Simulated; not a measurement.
# MgP: results and run times by method

MgP has 2 atoms, and is taken here with a charge of +1 and with spin multiplicity 5, which need not be its ground state. A run at the CCSD(T)/def2-QZVPP level (133 basis functions) finished in 4.1 s, on 4 threads of an Arm Neoverse V1. Every run below took under a minute.

Neighbour distances: Mg–P 2.54 Å. Single points, computed with an electronic-structure code. Settings: def2-QZVPP (133 functions); unrestricted.

| Method | Energy (hartree) | Correlation energy (hartree) | Wall time | Hardware | Notes |
| --- | --- | --- | --- | --- | --- |
| BLYP | −541.07780 | – | 2.9 s | 1 thread, Arm Neoverse V1 |  |
| PBE | −540.78526 | – | 3.3 s | 1 thread, Arm Neoverse V1 |  |
| B97M-V | −540.93039 | – | 8.5 s | 1 thread, Arm Neoverse V1 |  |
| r²SCAN | −541.01881 | – | 6.0 s | 1 thread, Arm Neoverse V1 |  |
| HF | −540.08194 | – | 2.8 s | 1 thread, Arm Neoverse V1 |  |
| B3LYP | −541.10300 | – | 3.9 s | 1 thread, Arm Neoverse V1 |  |
| PBE0 | −540.83511 | – | 3.2 s | 1 thread, Arm Neoverse V1 |  |
| ωB97M-V | −541.03051 | – | 11 s | 1 thread, Arm Neoverse V1 |  |
| B2PLYP | −540.83570 | – | 5.5 s | 1 thread, Arm Neoverse V1 | 10 frozen orbitals |
| CCSD(T) | −540.19605 | −0.11410 | 4.1 s | 4 threads, Arm Neoverse V1 | 10 frozen orbitals |

No ratio to PBE is drawn for the higher levels, because of different hardware or searches for a lower state.

The CCSD(T) run was launched with `dft run in.yaml --threads 4 --pin off --events-out ev --progress --plain --max-ram 9574MiB`.

Each time is the wall time of a single run on a shared host, where other jobs can slow it. The times of the program are those of a development build of December 2026. Unless noted, its times include a search for a lower state from other starts. The results hold for the settings shown, and need not be converged.
